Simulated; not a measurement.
# What PBE and r²SCAN cost for PbGeSe2

The system is a crystal of composition PbGeSe2. A run at the r²SCAN level (8 atoms, 6×6×6 k mesh) took 45 s, on 2 threads of an Arm Neoverse V1. Every run below took under a minute.

Cell: 8 atoms, space group I4_1/amd, edges of 7.248 Å, angles of 131.6°, 131.6° and 70.9°, 26.07 Å³ per atom. Single points with forces, stress and bands on a path, computed with an electronic-structure code. Settings: a 6×6×6 k mesh; no spin polarisation. Each one ran with 2 threads of an Arm Neoverse V1.
- PBE (plane waves to 420 eV with PAW): 19 s; gap 0.21 eV, pressure 1.1 GPa, largest force 0.015 eV/Å
- r²SCAN (plane waves to 500 eV with PAW): 45 s; gap 0.39 eV, pressure 0.0 GPa, largest force 0.001 eV/Å

No cost ratio is given, since the runs differ in settings.

The r²SCAN run was launched with `dft run input.yaml --threads 2 --pin off --max-ram 3686MiB --backend cpu --events-out ev --progress --plain --runs-dir out`.

Times are wall-clock times, each measured once on a host shared with other jobs, which makes it rough. The times of the program are those of a development build of December 2026. Gaps are read on the k mesh, which can miss the band edges. The results hold for the settings shown, and need not be converged.
